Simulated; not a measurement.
Timings for KMgH5Se2O10: PBE and r²SCAN

The system is a periodic cell of composition KMgH5Se2O10. A run at the r²SCAN level (19 atoms, 5×4×3 k mesh) needed 3.2 min, on 1 thread of an Arm Neoverse V1.

Cell: 19 atoms, space group P1, edges of 4.783, 6.058 and 8.743 Å, angles of 103.6°, 97.7° and 98.3°, 12.63 Å³ per atom. Single points with forces, stress, populations and field gradients, run with an electronic-structure code. Settings: a 5×4×3 k mesh; no spin polarisation. Each one ran with 1 thread of an Arm Neoverse V1.

Method  Basis        Gap (eV)  Pressure (GPa)  Largest force (eV/Å)  Wall time  Notes
PBE     PAW, 420 eV  3.55      −0.8            0.369                 95 s
r²SCAN  PAW, 500 eV  4.17      −5.1            1.135                 3.2 min    also fields on a grid

No cost ratio is given, since the runs differ in settings.

The r²SCAN run was launched with:
    dft run input.yaml --threads 1 --pin off --max-ram 2560MiB --backend cpu --events-out ev --progress --plain --runs-dir out

Times are wall-clock times, each measured once on a shared host, where other jobs can slow it. The times of the program are those of a development build of December 2026. Gaps are read on the k mesh, which can miss the band edges. Results belong to these settings; their convergence is not shown here.
